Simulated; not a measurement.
# Timings for LiSiNH2O: HF and r²SCAN

LiSiNH2O (SMILES [Li][O][SiH]=N) has 6 atoms, and is taken here as neutral and with spin multiplicity 1. A run at the r²SCAN-D4/def2-SVP level (65 basis functions) needed 1.4 s, on 1 thread of an Arm Neoverse V2. Every run below took under ten seconds.

Neighbour distances include: Si–O 1.59 Å, Si–N 1.62 Å, Li–O 1.61 Å, Si–H 1.46 Å. Single points, run with an electronic-structure code. Each one ran with 1 thread of an Arm Neoverse V2.

| Method | Basis | Energy (hartree) | Wall time | Notes |
| --- | --- | --- | --- | --- |
| r²SCAN-D4 | def2-SVP (65 functions) | −427.95966 | 1.4 s | no search from other starts |
| HF | STO-3G (26 functions) | −421.64886 | 0.16 s |  |

No ratio is drawn from the two times, since the runs differ in settings.

The r²SCAN-D4/def2-SVP run was launched with `dft run input.yaml --threads 1 --pin off --max-ram 2610MiB --events-out events.jsonl --progress --plain --runs-dir runs`.

Each time is the wall time of a single run on a shared host, where other jobs can slow it. The program was a development build of December 2026, and later builds may differ in speed. Unless noted, its times include a search for a lower state from other starts. Results belong to these settings; their convergence is not shown here.
